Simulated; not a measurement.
# GeSi2 at 13 levels of theory: results, times and hardware

GeSi2 has 3 atoms, and is taken here as neutral and with spin multiplicity 3, which need not be its ground state. A run at the CCSDT(Q)/cc-pVDZ level (63 basis functions) took 2.1 min, on 1 thread of an Arm Neoverse V2. Every run below took under five minutes.

Neighbour distances: Ge–Si 2.24 to 2.85 Å, Si–Si 2.17 Å. Single points, computed with an electronic-structure code. Hardware for each run: 1 thread of an Arm Neoverse V2.

| Method | Basis | Energy (hartree) | Correlation energy (hartree) | Wall time | Notes |
| --- | --- | --- | --- | --- | --- |
| PBE | cc-pVDZ (63 functions) | −2655.25622 | – | 17 s | unrestricted |
| B97M-V | cc-pVDZ (63 functions) | −2655.31191 | – | 91 s | unrestricted |
| r²SCAN | cc-pVDZ (63 functions) | −2655.78769 | – | 50 s | unrestricted |
| HF | cc-pVDZ (63 functions) | −2653.08613 | – | 19 s | unrestricted |
| B3LYP | cc-pVDZ (63 functions) | −2655.92987 | – | 16 s | unrestricted |
| PBE0 | cc-pVDZ (63 functions) | −2655.34962 | – | 8.5 s | unrestricted |
| ωB97M-V | cc-pVDZ (63 functions) | −2655.69702 | – | 41 s | unrestricted |
| B2PLYP | cc-pVDZ (63 functions) | −2655.18613 | – | 18 s | 24 frozen orbitals; unrestricted |
| MP2 | STO-3G (36 functions) | −2622.82300 | −0.08553 | 11 s | 24 frozen orbitals; restricted open-shell |
| RPA@PBE | cc-pVDZ (63 functions) | −2653.47514 | −0.42433 | 23 s | 24 frozen orbitals; unrestricted |
| SC-NEVPT2(6,5) | cc-pVDZ (63 functions) | −2653.32129 | – | 16 s | frozen core; restricted open-shell |
| CCSD(T) | cc-pVDZ (63 functions) | −2653.36914 | −0.29293 | 58 s | 24 frozen orbitals; restricted open-shell |
| CCSDT(Q) | cc-pVDZ (63 functions) | −2653.37290 | −0.29669 | 2.1 min | 24 frozen orbitals; restricted open-shell |

No ratio to PBE/cc-pVDZ is drawn for the higher levels, because of different settings or searches for a lower state. ⟨S²⟩ of the unrestricted determinant reaches 2.26, against 2.00 for a pure spin state. CCSDT(Q)/cc-pVDZ lies 3.76 millihartree below CCSD(T)/cc-pVDZ.

The CCSDT(Q)/cc-pVDZ run was launched with `dft run in.yaml --threads 1 --pin off --events-out ev --progress --plain --max-ram 2393MiB`.

Each time is the wall time of a single run on a shared host, where other jobs can slow it. The times of the program are those of a development build of December 2026. Unless noted, its times include a search for a lower state from other starts. Results belong to these settings; their convergence is not shown here.
